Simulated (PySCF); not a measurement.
# Timings for C6H8B2: LDA and ωB97X-D

C6H8B2 (SMILES BC#CC#CCBC) has 16 atoms, and is taken here as neutral and with spin multiplicity 1. An NMR calculation at the ωB97X-D/pcSseg-1 level (176 basis functions) took 43 s in PySCF, on 1 thread of an Arm Neoverse N1.

Neighbour distances: C–C 1.21 to 1.44 Å, B–C 1.48 to 1.59 Å, C–H 1.09 to 1.10 Å, B–H 1.17 Å. NMR calculation, run with PySCF 2.14.0 (with in-house routines). Settings: pcSseg-1 (176 functions); density fitting; continuum solvent, benzene. ωB97X-D took 43 s on 1 thread of an Arm Neoverse N1. Result: mean C shielding 109.5 ppm, mean H shielding 28.05 ppm, HOMO–LUMO gap 8.04 eV.

Another geometry was used too. Neighbour distances: C–C 1.21 to 1.45 Å, B–C 1.48 to 1.58 Å, C–H 1.09 to 1.10 Å, B–H 1.18 to 1.19 Å. NMR calculation, run with PySCF 2.14.0 (with in-house routines). Settings: pcSseg-1 (176 functions); density fitting; continuum solvent, acetonitrile. LDA took 14 s on 1 thread of an Arm Neoverse N1. Result: mean C shielding 91.8 ppm, mean H shielding 26.91 ppm, HOMO–LUMO gap 2.58 eV.

Times are wall-clock times, each measured once on a host shared with other jobs, which makes it rough. Results belong to these settings; their convergence is not shown here.
